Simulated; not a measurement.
# The cost of calculations on CH5ClMoN2

CH5ClMoN2 has 10 atoms, and is taken here as neutral and with spin multiplicity 1. A run at the CCSD(T)/def2-SVP level (116 basis functions) took 40 s, on 2 threads of an Arm Neoverse V1. Every run below took under a minute.

Neighbour distances include: Mo–Cl 2.33 Å, Mo–N 1.76 to 2.20 Å, Mo–C 1.73 Å, N–H 1.02 Å. Single points, computed with an electronic-structure code. Settings: core potential. Each one ran with 2 threads of an Arm Neoverse V1.
- MP2 (def2-TZVPP, 261 functions; 8 frozen orbitals): 22 s; energy −678.17313 hartree, correlation energy −1.41837 hartree
- CCSD(T) (def2-SVP, 116 functions; 8 frozen orbitals): 40 s; energy −677.48972 hartree, correlation energy −1.09923 hartree

No ratio is drawn from the two times, since the runs differ in settings.

Another geometry was used too. Neighbour distances include: Mo–Cl 2.22 Å, Mo–N 1.77 to 2.33 Å, Mo–C 1.84 Å, N–H 1.02 to 1.03 Å. Single point, run with an electronic-structure code. Settings: def2-SVP (116 functions); no search from other starts; core potential. r²SCAN-D4 took 2.6 s on 2 threads of an Arm Neoverse V1. Result: energy −678.70342 hartree, HOMO–LUMO gap 2.47 eV.

The CCSD(T)/def2-SVP run was launched with `dft run input.yaml --threads 2 --pin off --max-ram 5220MiB --events-out events.jsonl --progress --plain --runs-dir runs`.

Each time is the wall time of a single run on a shared host, where other jobs can slow it. The program was a development build of December 2026, and later builds may differ in speed. Unless noted, its times include a search for a lower state from other starts. The results hold for the settings shown, and need not be converged.
